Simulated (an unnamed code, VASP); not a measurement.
# TiAg2S3: results and run times by method

The system is a crystal of composition TiAg2S3. A relaxation of cell and atoms at the r²SCAN+rVV10 level (6 atoms, 12×12×2 k mesh) took 57 s in the unnamed code, on 2 threads of an AMD EPYC 7R13 (Zen 3).

Starting cell: 6 atoms, space group P-3m1, edges of 3.450, 3.450 and 10.178 Å, angles of 90°, 90° and 120°, 17.49 Å³ per atom. Relaxation of cell and atoms, computed with the unnamed code. Further output: fields on a grid. Settings: plane waves to 500 eV with PAW; a 12×12×2 k mesh; no spin polarisation. r²SCAN+rVV10 took 57 s on 2 threads of an AMD EPYC 7R13 (Zen 3). Result: relaxed volume 18.12 Å³/atom, no gap.

The cell is the same as at the start above. Single point with forces, stress and fields on a grid, computed with VASP 6.6.1. Settings: plane waves to 520 eV with PAW (Ag, S, Ti_sv); a 6×6×2 k mesh; no spin polarisation; PBEsol. Result: no gap, pressure 0.0 GPa, largest force 0.016 eV/Å.

The r²SCAN+rVV10 run was launched with `dft run input.yaml --threads 2 --pin off --max-ram 29491MiB --backend cpu --events-out ev --progress --plain --runs-dir out`.

Times are wall-clock times, each measured once on a shared host, where other jobs can slow it. The unnamed code was a development build of December 2026, and later builds may differ in speed. Results belong to these settings; their convergence is not shown here.
